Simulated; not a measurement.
How long does CCSD(T) take for OsB6?

OsB6 has 7 atoms, and is taken here with a charge of −1 and with spin multiplicity 2. A run at the CCSD(T)/def2-SVPD level (155 basis functions) finished in 5.3 min, on 4 threads of an Intel Xeon at 2.5 GHz, building on an earlier run. Every run below took under ten minutes.

Neighbour distances: Os–B 2.11 to 2.17 Å, B–B 1.61 to 2.07 Å. Single points, run with an electronic-structure code. Settings: unrestricted; no search from other starts; core potential; started from an earlier run. Each run used 4 threads of an Intel Xeon at 2.5 GHz.

Method        Basis                       Energy (hartree)  Correlation energy (hartree)  Wall time  Notes
PBE-D4        def2-TZVPD (265 functions)  −239.52980        –                             22 s       also forces
r²SCAN-D4     def2-TZVPD (265 functions)  −239.64147        –                             89 s
CAM-B3LYP-D4  def2-TZVPD (265 functions)  −239.46335        –                             73 s
PBE0-D4       def2-TZVPD (265 functions)  −239.46755        –                             56 s
PBE-QIDH      def2-TZVPD (265 functions)  −239.28782        –                             1.9 min    6 frozen orbitals
MP2           def2-TZVPD (265 functions)  −238.83961        −1.13783                      56 s       6 frozen orbitals
CCSD(T)       def2-SVPD (155 functions)   −238.55932        −1.02270                      5.3 min    6 frozen orbitals

No ratio to PBE-D4/def2-TZVPD is drawn for the higher levels, since the runs differ in settings. The highest filled level lies above zero in at least one run, where the extra charge is then held only by the finite basis. ⟨S²⟩ of the unrestricted determinant reaches 1.59, against 0.75 for a pure spin state. The T1 diagnostic reaches 0.064, so coupled cluster is less dependable here than usual.

The CCSD(T)/def2-SVPD run was launched with:
    dft run in.yaml --threads 4 --pin off --events-out ev --progress --plain --max-ram 4787MiB

Each time is the wall time of a single run on a shared host, where other jobs can slow it. The program was a development build of December 2026, and later builds may differ in speed. The results hold for the settings shown, and need not be converged.
